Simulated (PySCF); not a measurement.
# C2H6AtCl at 4 levels of theory: results, times and hardware

C2H6AtCl has 10 atoms, and is taken here as neutral and with spin multiplicity 1. A run at the CAM-B3LYP level (102 basis functions) needed 6.4 s in PySCF, on 2 threads of an Arm Neoverse V2, building on an earlier run. Every run below took under ten seconds.

Neighbour distances: At–Cl 2.74 Å, C–At 2.28 to 2.38 Å, C–H 1.10 to 1.11 Å. Single points with forces, run with PySCF 2.14.0. Settings: At def2-SVP with ECP60, C def2-SVP, H def2-SVP, Cl def2-SVP (102 functions); density fitting; started from an earlier run. Hardware for each run: 2 threads of an Arm Neoverse V2.
- BLYP: 5.3 s; energy −802.14000 hartree, HOMO–LUMO gap 2.24 eV, dipole 5.45 D
- TPSS: 8.3 s; energy −802.20640 hartree, HOMO–LUMO gap 2.55 eV, dipole 5.84 D
- HF: 1.9 s; energy −799.77155 hartree, HOMO–LUMO gap 10.25 eV, dipole 7.45 D
- CAM-B3LYP: 6.4 s; energy −802.16899 hartree, HOMO–LUMO gap 6.68 eV, dipole 6.29 D

No ratio to BLYP is drawn for TPSS or CAM-B3LYP, because of a start from an earlier run.

The CAM-B3LYP run was launched with `OMP_NUM_THREADS=2 python run.py`.

Times are wall-clock times, each measured once on a shared host, where other jobs can slow it. Results belong to these settings; their convergence is not shown here.
